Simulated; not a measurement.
# Timings for OsSi: PBEsol and r²SCAN

The system is a crystal of composition OsSi. A relaxation of cell and atoms at the r²SCAN+rVV10 level (2 atoms, 10×10×10 k mesh) needed 30 s, on 2 threads of an AMD EPYC 7R13 (Zen 3). Every run below took under a minute.

Starting cell: 2 atoms, space group R3m, edges of 4.456 Å, angles of 37.3°, 14.54 Å³ per atom. Relaxation of cell and atoms, run with an electronic-structure code. Further output: fields on a grid. Settings: plane waves to 500 eV with PAW; a 10×10×10 k mesh; no spin polarisation. r²SCAN+rVV10 took 30 s on 2 threads of an AMD EPYC 7R13 (Zen 3). Result: relaxed volume 14.67 Å³/atom, no gap.

Starting cell: 2 atoms, space group R3m, edges of 4.181 Å, angles of 39.9°, 13.53 Å³ per atom. Relaxation of cell and atoms, computed with an electronic-structure code. Settings: plane waves to 420 eV with PAW; an 8×8×8 k mesh; no spin polarisation. PBEsol took 17 s on 2 threads of an AMD EPYC 7R13 (Zen 3). Result: relaxed volume 14.54 Å³/atom, no gap.

The r²SCAN+rVV10 run was launched with `dft run input.yaml --threads 2 --pin off --max-ram 20275MiB --backend cpu --events-out ev --progress --plain --runs-dir out`.

Each time is the wall time of a single run on a host shared with other jobs, which makes it rough. The program was a development build of December 2026, and later builds may differ in speed. The results hold for the settings shown, and need not be converged.
